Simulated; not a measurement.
# How long does CCSD(T) take for CH3F2NS?

CH3F2NS (SMILES NC(F)(F)S) has 8 atoms, and is taken here as neutral and with spin multiplicity 1. A run at the CCSD(T)/def2-TZVPP level (208 basis functions) took 2.5 min, on 2 threads of an Arm Neoverse V2. Every run below took under five minutes.

Neighbour distances include: C–S 1.83 Å, C–F 1.35 Å, C–N 1.41 Å, S–H 1.34 Å. Single points, run with an electronic-structure code. Each run used 2 threads of an Arm Neoverse V2.

| Method | Basis | Energy (hartree) | Correlation energy (hartree) | HOMO–LUMO gap (eV) | Dipole (D) | Wall time | Notes |
| --- | --- | --- | --- | --- | --- | --- | --- |
| LDA | def2-TZVPP (208 functions) | −689.25697 | – | 5.28 | – | 1.4 s |  |
| revPBE-D4 | def2-TZVPP (208 functions) | −692.53593 | – | 5.37 | – | 2.4 s |  |
| B97M-V | def2-TZVPP (208 functions) | −692.50271 | – | 5.98 | – | 9.5 s |  |
| r²SCAN-D4 | def2-TZVPP (208 functions) | −692.52876 | – | 5.94 | 1.77 | 6.0 s | also forces |
| HSE06-D4 | def2-TZVPP (208 functions) | −692.23541 | – | 6.87 | – | 3.8 s |  |
| PBE0-D4 | def2-TZVPP (208 functions) | −692.25576 | – | 7.66 | – | 3.6 s |  |
| ωB97X-V | def2-TZVPP (208 functions) | −692.53101 | – | 12.25 | – | 9.5 s |  |
| PBE-QIDH | def2-TZVPP (208 functions) | −692.12685 | – | – | – | 6.5 s | 9 frozen orbitals |
| MP2 | def2-QZVPP (388 functions) | −691.77458 | −1.13903 | – | – | 23 s | 9 frozen orbitals |
| RPA@PBE | def2-TZVPP (208 functions) | −692.17435 | −1.62739 | – | – | 6.5 s | 9 frozen orbitals |
| CCSD(T) | def2-TZVPP (208 functions) | −691.72614 | −1.11478 | – | – | 2.5 min | 9 frozen orbitals |

On like hardware and at like settings, PBE-QIDH/def2-TZVPP took about 4.7 times as long as LDA/def2-TZVPP, RPA@PBE/def2-TZVPP about 4.7 times and CCSD(T)/def2-TZVPP about 110 times. No ratio to LDA/def2-TZVPP is drawn for r²SCAN-D4/def2-TZVPP or MP2/def2-QZVPP, since the runs differ in settings.

The CCSD(T)/def2-TZVPP run was launched with `dft run in.yaml --threads 2 --pin off --events-out ev --progress --plain --max-ram 4352MiB`.

Times are wall-clock times, each measured once on a shared host, where other jobs can slow it. The program was a development build of December 2026, and later builds may differ in speed. Unless noted, its times include a search for a lower state from other starts. Results belong to these settings; their convergence is not shown here.
